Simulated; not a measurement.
# C2H8OSeSn: results and run times by method

C2H8OSeSn (SMILES C[O][SnH2][Se]C) has 13 atoms, and is taken here as neutral and with spin multiplicity 1. A run at the CCSD(T)/def2-TZVPP level (303 basis functions) took 9.5 s, on one NVIDIA H100 GPU and 2 threads of an AMD EPYC 7R13 (Zen 3). Every run below took under ten seconds.

Neighbour distances include: Sn–Se 2.51 Å, Sn–O 1.97 Å, C–Se 1.96 Å, C–O 1.40 Å. Single points, computed with an electronic-structure code. Settings: core potential. Hardware for each run: one NVIDIA H100 GPU and 2 threads of an AMD EPYC 7R13 (Zen 3).

| Method | Basis | Energy (hartree) | Correlation energy (hartree) | HOMO–LUMO gap (eV) | Dipole (D) | Wall time | Notes |
| --- | --- | --- | --- | --- | --- | --- | --- |
| PBE-D4 | def2-TZVPP (303 functions) | −2771.63157 | – | 4.09 | 1.93 | 3.0 s | also forces |
| r²SCAN-D4 | def2-TZVPP (303 functions) | −2772.16766 | – | 4.59 | 2.03 | 3.9 s | also forces |
| PBE0-D4 | def2-TZVPP (303 functions) | −2771.73226 | – | 6.10 | – | 2.8 s |  |
| ωB97M-V | def2-TZVPP (303 functions) | −2771.92049 | – | 9.99 | 2.02 | 5.5 s | also forces |
| ωB97X-V | def2-TZVPP (303 functions) | −2771.89742 | – | 10.36 | – | 4.4 s |  |
| B2PLYP | def2-TZVPP (303 functions) | −2771.46567 | – | – | – | 4.1 s | 16 frozen orbitals |
| MP2 | def2-QZVPP (582 functions) | −2770.34318 | −1.75690 | – | – | 7.0 s | 16 frozen orbitals |
| CCSD(T) | def2-TZVPP (303 functions) | −2769.80331 | −1.27440 | – | – | 9.5 s | 16 frozen orbitals |

No ratio to PBE-D4/def2-TZVPP is drawn for the higher levels, because of different settings or a GPU on a shared host.

The CCSD(T)/def2-TZVPP run was launched with `dft run in.yaml --threads 2 --pin off --events-out ev --progress --plain --max-ram 22528MiB --backend cuda --devices 0, --max-vram 18GiB`.

Times are wall-clock times, each measured once on a shared host, where other jobs can slow it. Other jobs may have used the GPU too. The program was a development build of December 2026, and later builds may differ in speed. Unless noted, its times include a search for a lower state from other starts. The results hold for the settings shown, and need not be converged.
